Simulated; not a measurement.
# C2HBCl: results and run times by method

C2HBCl has 5 atoms, and is taken here as neutral and with spin multiplicity 2. A run at the CCSD(T)/def2-TZVPP level (149 basis functions) took 29 s, on 2 threads of an Arm Neoverse V1.

Neighbour distances: B–Cl 1.71 Å, C–C 1.21 Å, B–C 1.47 Å, C–H 1.07 Å. The geometry need not be a minimum. Single points, run with an electronic-structure code. Settings: def2-TZVPP (149 functions); unrestricted. Hardware for each run: 2 threads of an Arm Neoverse V1.
- PBE-D4: 3.1 s; energy −561.49327 hartree
- r²SCAN-D4: 12 s; energy −561.72742 hartree
- B3LYP-D4: 4.0 s; energy −561.84452 hartree
- PBE0-D4: 3.5 s; energy −561.53540 hartree
- ωB97M-V: 11 s; energy −561.75251 hartree
- CCSD(T) (8 frozen orbitals): 29 s; energy −561.08474 hartree, correlation energy −0.60874 hartree

No ratio to PBE-D4 is drawn for the higher levels, because of different settings or searches for a lower state.

The CCSD(T) run was launched with `dft run in.yaml --threads 2 --pin off --events-out ev --progress --plain --max-ram 4352MiB`.

Each time is the wall time of a single run on a shared host, where other jobs can slow it. The program was a development build of December 2026, and later builds may differ in speed. Unless noted, its times include a search for a lower state from other starts. The results hold for the settings shown, and need not be converged.
